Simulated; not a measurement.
# What r²SCAN and CCSD(T) cost for C4H8F2OSi

C4H8F2OSi (SMILES FC(F)C1CO[SiH2]C1) has 16 atoms, and is taken here as neutral and with spin multiplicity 1. A run at the CCSD(T)/def2-SVP level (156 basis functions) finished in 50 s, on 4 threads of an Arm Neoverse V2. Every run below took under a minute.

Neighbour distances include: Si–O 1.68 Å, Si–C 1.90 Å, C–F 1.36 Å, C–O 1.42 Å. Single points, computed with an electronic-structure code. Each run used 4 threads of an Arm Neoverse V2.
- MP2 (def2-TZVPP, 371 functions; 12 frozen orbitals): 11 s; energy −720.55395 hartree, correlation energy −1.51967 hartree
- CCSD(T) (def2-SVP, 156 functions; 12 frozen orbitals): 50 s; energy −719.70419 hartree, correlation energy −1.28989 hartree

No ratio is drawn from the two times, since the runs differ in settings.

Another geometry was used too. Neighbour distances include: Si–O 1.64 Å, Si–C 1.91 Å, C–F 1.36 Å, C–O 1.40 Å. Single point, run with an electronic-structure code. Settings: def2-SVP (156 functions); no search from other starts. r²SCAN-D4 took 2.1 s on 4 threads of an Arm Neoverse V2. Result: energy −721.01420 hartree.

The CCSD(T)/def2-SVP run was launched with `dft run input.yaml --threads 4 --pin off --max-ram 7830MiB --events-out events.jsonl --progress --plain --runs-dir runs`.

Times are wall-clock times, each measured once on a shared host, where other jobs can slow it. The times of the program are those of a development build of December 2026. Unless noted, its times include a search for a lower state from other starts. Results belong to these settings; their convergence is not shown here.
